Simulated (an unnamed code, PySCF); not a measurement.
The cost of calculations on C2H2ClNO

C2H2ClNO (SMILES N=C(Cl)C=O) has 7 atoms, and is taken here as neutral and with spin multiplicity 1. A run at the CCSD(T)/def2-TZVPP level (194 basis functions) finished in 90 s in the unnamed code, on 2 threads of an Arm Neoverse V1.

Neighbour distances include: C–Cl 1.73 Å, C–O 1.19 Å, C–N 1.25 Å, C–C 1.51 Å. Single points, run with the unnamed code. Hardware for each run: 2 threads of an Arm Neoverse V1.

Method     Basis                       Energy (hartree)  Correlation energy (hartree)  HOMO–LUMO gap (eV)  Dipole (D)  Wall time  Notes
LDA        def2-TZVPP (194 functions)  −664.49712        –                             2.83                –           1.4 s
BLYP-D4    def2-TZVPP (194 functions)  −667.62666        –                             3.02                –           2.3 s
B97M-V     def2-TZVPP (194 functions)  −667.51098        –                             3.73                –           11 s
r²SCAN-D4  def2-TZVPP (194 functions)  −667.52017        –                             3.41                1.97        6.0 s      also forces
HSE06-D4   def2-TZVPP (194 functions)  −667.25944        –                             4.83                –           3.4 s
PBE0-D4    def2-TZVPP (194 functions)  −667.27734        –                             5.63                –           3.1 s
ωB97X-V    def2-TZVPP (194 functions)  −667.52240        –                             10.42               –           8.5 s
B2PLYP     def2-TZVPP (194 functions)  −667.37620        –                             –                   –           6.5 s      9 frozen orbitals
MP2        def2-QZVPP (358 functions)  −666.79489        −0.99665                      –                   –           24 s       9 frozen orbitals
RPA@PBE    def2-TZVPP (194 functions)  −667.16388        −1.44728                      –                   –           5.5 s      9 frozen orbitals
CCSD(T)    def2-TZVPP (194 functions)  −666.77005        −0.99348                      –                   –           90 s       9 frozen orbitals

With matching settings and hardware, B2PLYP/def2-TZVPP took about 4.7 times as long as LDA/def2-TZVPP, RPA@PBE/def2-TZVPP about 3.9 times and CCSD(T)/def2-TZVPP about 64 times. No ratio to LDA/def2-TZVPP is drawn for r²SCAN-D4/def2-TZVPP or MP2/def2-QZVPP, since the runs differ in settings.

Neighbour distances include: C–Cl 1.73 Å, C–O 1.19 Å, C–N 1.25 Å, C–C 1.51 Å. Single points with forces, run with PySCF 2.14.0. Each run used 1 thread of an Intel Xeon at 2.5 GHz (Skylake/Cascade Lake).

Method  Basis                     Energy (hartree)  HOMO–LUMO gap (eV)  Dipole (D)
PBE     6-311G** (110 functions)  −667.20572        2.96                1.94
HF      def2-SVP (84 functions)   −665.37215        13.83               2.35
PBE0    def2-SVP (84 functions)   −666.87518        5.65                2.02

The CCSD(T)/def2-TZVPP run was launched with:
    dft run in.yaml --threads 2 --pin off --events-out ev --progress --plain --max-ram 4352MiB

Each time is the wall time of a single run on a shared host, where other jobs can slow it. The times of the unnamed code are those of a development build of December 2026. Unless noted, its times include a search for a lower state from other starts. Results belong to these settings; their convergence is not shown here.
